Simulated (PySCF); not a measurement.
# C5H5FO: results and run times by method

C5H5FO (SMILES FC1C=COC=C1) has 12 atoms, and is taken here as neutral and with spin multiplicity 1. An NMR calculation at the B3LYP/pcSseg-1 level (144 basis functions) took 13 s in PySCF, on 1 thread of an Arm Neoverse V1. Every run below took under a minute.

Neighbour distances: C–F 1.40 Å, C–O 1.35 Å, C–C 1.34 to 1.49 Å, C–H 1.09 to 1.10 Å. NMR calculations, run with PySCF 2.14.0 (with in-house routines). Settings: pcSseg-1 (144 functions); density fitting. Hardware for each run: 1 thread of an Arm Neoverse V1.

| Method | Mean C shielding (ppm) | Mean H shielding (ppm) | HOMO–LUMO gap (eV) | Wall time |
| --- | --- | --- | --- | --- |
| KT3 | 71.3 | 25.43 | 4.80 | 20 s |
| PBE | 62.2 | 25.19 | 4.69 | 19 s |
| B3LYP | 59.4 | 25.44 | 6.42 | 13 s |
| PBE0 | 65.6 | 25.26 | 6.86 | 12 s |
| mPW1PW91 | 64.7 | 25.33 | 6.87 | 13 s |

With matching settings and hardware, PBE0 took about 0.65 times as long as PBE. A ratio under one can come from fewer iterations or a quieter host.

Times are wall-clock times, each measured once on a shared host, where other jobs can slow it. The results hold for the settings shown, and need not be converged.
